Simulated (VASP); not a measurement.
# Ti3Ge: results and run times by method

The system is a crystal of composition Ti3Ge. A run at the r²SCAN level (4 atoms, 4×4×4 k mesh) took 1.9 min in VASP, with 1 MPI rank on an AMD EPYC 7R13 (Zen 3).

Cell: 4 atoms, space group Fm-3m, edges of 4.492 Å, angles of 60°, 16.03 Å³ per atom. Single points, computed with VASP 6.6.1. Settings: no spin polarisation.
- LDA (plane waves to 520 eV with PAW (Ge_d, Ti_sv); 4×4×4 mesh): 48 s with 1 MPI rank on an AMD EPYC 7571; no gap, pressure −9.0 GPa
- PBE (plane waves to 520 eV with PAW (Ge_d, Ti_sv); 7×7×7 mesh): 60 s with 1 MPI rank on an Intel Xeon Platinum 8259CL (Cascade Lake); no gap, pressure −0.2 GPa
- r²SCAN (plane waves to 550 eV with PAW (Ge_d, Ti_sv); 4×4×4 mesh; also fields on a grid): 1.9 min with 1 MPI rank on an AMD EPYC 7R13 (Zen 3); no gap, pressure −1.3 GPa

No ratio to PBE is drawn for r²SCAN, since the runs differ in hardware and settings. The time of r²SCAN includes a first step with PBE, which took 20 s.

Each step of the r²SCAN run was launched with `mpirun -np 1 vasp_std > vasp.out`.

Times are wall-clock times, each measured once on a shared host, where other jobs can slow it. Results belong to these settings; their convergence is not shown here.
